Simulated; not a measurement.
# In16P15H at 3 levels of theory: results, times and hardware

The system is a supercell of composition In16P15H with a charge of −1 per cell. A run at the HSE06 level (32 atoms, 1×1×1 shifted k mesh) took 2.6 min, on 8 threads of an Intel Xeon Platinum 8259CL (Cascade Lake), building on an earlier run. Every run below took under five minutes.

Cell: 32 atoms, edges of 10.233 Å, angles of 109.5°, 25.78 Å³ per atom. Single points with forces, run with an electronic-structure code. Settings: a 1×1×1 shifted k mesh; spin-polarised; total moment held. Each one ran with 8 threads of an Intel Xeon Platinum 8259CL (Cascade Lake).
- PBE (plane waves to 550 eV with PAW (an earlier set)): 15 s; gap 0.20 eV, largest force 0.031 eV/Å, net moment 1.00 μB
- r²SCAN (plane waves to 500 eV with PAW (an earlier set)): 26 s; gap 0.38 eV, largest force 0.077 eV/Å, net moment 1.00 μB
- HSE06 (plane waves to 420 eV with PAW (an earlier set); started from an earlier run; also populations, field gradients and analysis of states): 2.6 min; largest force 0.126 eV/Å

No ratio to PBE is drawn for r²SCAN or HSE06, since the runs differ in settings. At one k point in this cell, the results of HSE06 may be off.

The HSE06 run was launched with `dft run input.yaml --threads 8 --pin off --max-ram 18841MiB --backend cpu --events-out ev --progress --plain --runs-dir out`.

Each time is the wall time of a single run on a shared host, where other jobs can slow it. The program was a development build of December 2026, and later builds may differ in speed. With spin, its times can include a search for a lower state. Gaps lie between the cell's highest filled and lowest empty level on the k mesh. The 1×1×1 mesh is coarse, and a denser one would cost more. The results hold for the settings shown, and need not be converged.
